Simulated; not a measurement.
# How long does CCSD(T) take for CH5F2NSi?

CH5F2NSi (SMILES NC(F)(F)[SiH3]) has 10 atoms, and is taken here as neutral and with spin multiplicity 1. A run at the CCSD(T)/def2-TZVPP level (236 basis functions) took 1.8 min, on 4 threads of an Arm Neoverse V2. Every run below took under five minutes.

Neighbour distances include: Si–C 1.93 Å, C–F 1.37 Å, C–N 1.42 Å, Si–H 1.48 to 1.49 Å. Single points, run with an electronic-structure code. Each run used 4 threads of an Arm Neoverse V2.

| Method | Basis | Energy (hartree) | Correlation energy (hartree) | HOMO–LUMO gap (eV) | Dipole (D) | Wall time | Notes |
| --- | --- | --- | --- | --- | --- | --- | --- |
| PBE-D4 | def2-TZVPP (236 functions) | −584.72127 | – | 5.70 | 2.71 | 1.8 s | also forces |
| r²SCAN-D4 | def2-TZVPP (236 functions) | −585.01230 | – | 6.43 | 2.84 | 3.4 s | also forces |
| B3LYP-D4 | def2-TZVPP (236 functions) | −585.20836 | – | 7.43 | 2.94 | 3.2 s | also forces |
| PBE0-D4 | def2-TZVPP (236 functions) | −584.75439 | – | 7.90 | – | 2.0 s |  |
| ωB97X-V | def2-TZVPP (236 functions) | −585.03271 | – | 12.24 | – | 5.0 s |  |
| B2PLYP | def2-TZVPP (236 functions) | −584.86533 | – | – | – | 3.7 s | 9 frozen orbitals |
| MP2 | def2-QZVPP (448 functions) | −584.27306 | −1.08532 | – | – | 15 s | 9 frozen orbitals |
| CCSD(T) | def2-TZVPP (236 functions) | −584.23525 | −1.06967 | – | – | 1.8 min | 9 frozen orbitals |

With matching settings and hardware, r²SCAN-D4/def2-TZVPP took about 1.9 times as long as PBE-D4/def2-TZVPP, and B3LYP-D4/def2-TZVPP about 1.8 times. No ratio to PBE-D4/def2-TZVPP is drawn for the other higher levels, since the runs differ in settings.

The CCSD(T)/def2-TZVPP run was launched with `dft run in.yaml --threads 4 --pin off --events-out ev --progress --plain --max-ram 10444MiB`.

Times are wall-clock times, each measured once on a host shared with other jobs, which makes it rough. The program was a development build of December 2026, and later builds may differ in speed. Unless noted, its times include a search for a lower state from other starts. The results hold for the settings shown, and need not be converged.
